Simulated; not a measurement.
# C3H7BO2 at 8 levels of theory: results, times and hardware

C3H7BO2 (SMILES BC=C(O)OC) has 13 atoms, and is taken here as neutral and with spin multiplicity 1. A run at the CCSD(T)/def2-TZVPP level (284 basis functions) took 5.2 min, on 4 threads of an Arm Neoverse V1. Every run below took under ten minutes.

Neighbour distances include: C–O 1.33 to 1.42 Å, C–C 1.36 Å, B–C 1.50 Å, O–H 0.96 Å. Single points, computed with an electronic-structure code. Hardware for each run: 4 threads of an Arm Neoverse V1.

| Method | Basis | Energy (hartree) | Correlation energy (hartree) | HOMO–LUMO gap (eV) | Dipole (D) | Wall time | Notes |
| --- | --- | --- | --- | --- | --- | --- | --- |
| PBE-D4 | def2-TZVPP (284 functions) | −293.55091 | – | 3.83 | 5.43 | 3.2 s | also forces |
| r²SCAN-D4 | def2-TZVPP (284 functions) | −293.74242 | – | 4.27 | 5.41 | 5.5 s | also forces |
| B3LYP-D4 | def2-TZVPP (284 functions) | −293.92962 | – | 5.38 | 5.29 | 5.5 s | also forces |
| PBE0-D4 | def2-TZVPP (284 functions) | −293.56849 | – | 5.81 | – | 3.3 s |  |
| ωB97X-V | def2-TZVPP (284 functions) | −293.81102 | – | 10.15 | – | 9.0 s |  |
| B2PLYP | def2-TZVPP (284 functions) | −293.66956 | – | – | – | 6.5 s | 6 frozen orbitals |
| MP2 | def2-QZVPP (552 functions) | −293.31961 | −1.14028 | – | – | 30 s | 6 frozen orbitals |
| CCSD(T) | def2-TZVPP (284 functions) | −293.31369 | −1.14781 | – | – | 5.2 min | 6 frozen orbitals |

With matching settings and hardware, r²SCAN-D4/def2-TZVPP took about 1.7 times as long as PBE-D4/def2-TZVPP, and B3LYP-D4/def2-TZVPP about 1.7 times. No ratio to PBE-D4/def2-TZVPP is drawn for the other higher levels, since the runs differ in settings.

The CCSD(T)/def2-TZVPP run was launched with `dft run in.yaml --threads 4 --pin off --events-out ev --progress --plain --max-ram 10444MiB`.

Times are wall-clock times, each measured once on a host shared with other jobs, which makes it rough. The program was a development build of December 2026, and later builds may differ in speed. Unless noted, its times include a search for a lower state from other starts. The results hold for the settings shown, and need not be converged.
